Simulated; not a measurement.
C2HBeN at 3 levels of theory: results, times and hardware

C2HBeN (SMILES [BeH][C]C#N) has 5 atoms, and is taken here as neutral and with spin multiplicity 3, which need not be its ground state. A run at the CCSD(T)/def2-TZVPP level (126 basis functions) took 51 s, on 1 thread of an Intel Xeon at 2.5 GHz (Skylake/Cascade Lake).

Neighbour distances: C–N 1.20 Å, C–C 1.31 Å, Be–C 1.63 Å, Be–H 1.32 Å. Single points, computed with an electronic-structure code. Settings: unrestricted. Each one ran with 1 thread of an Intel Xeon at 2.5 GHz (Skylake/Cascade Lake).

Method   Basis                       Energy (hartree)  Correlation energy (hartree)  Dipole (D)  Wall time  Notes
PBE0     def2-TZVPD (142 functions)  −146.05029        –                             2.25        15 s       also forces
CCSD(T)  def2-TZVPP (126 functions)  −145.92996        −0.53830                      –           51 s       3 frozen orbitals

No ratio is drawn from the two times, since the runs differ in settings. ⟨S²⟩ of the unrestricted determinant reaches 2.34, against 2.00 for a pure spin state.

Another geometry was used too. Neighbour distances: C–N 1.19 Å, C–C 1.30 Å, Be–C 1.65 Å, Be–H 1.27 Å. Single point, computed with an electronic-structure code. Settings: def2-SVP (56 functions); unrestricted; no search from other starts. r²SCAN-D4 took 4.2 s on 1 thread of an Intel Xeon at 2.5 GHz (Skylake/Cascade Lake). Result: energy −145.98640 hartree.

The CCSD(T)/def2-TZVPP run was launched with:
    dft run input.yaml --threads 1 --pin off --max-ram 2610MiB --events-out events.jsonl --progress --plain --runs-dir runs

Each time is the wall time of a single run on a shared host, where other jobs can slow it. The times of the program are those of a development build of December 2026. Unless noted, its times include a search for a lower state from other starts. The results hold for the settings shown, and need not be converged.
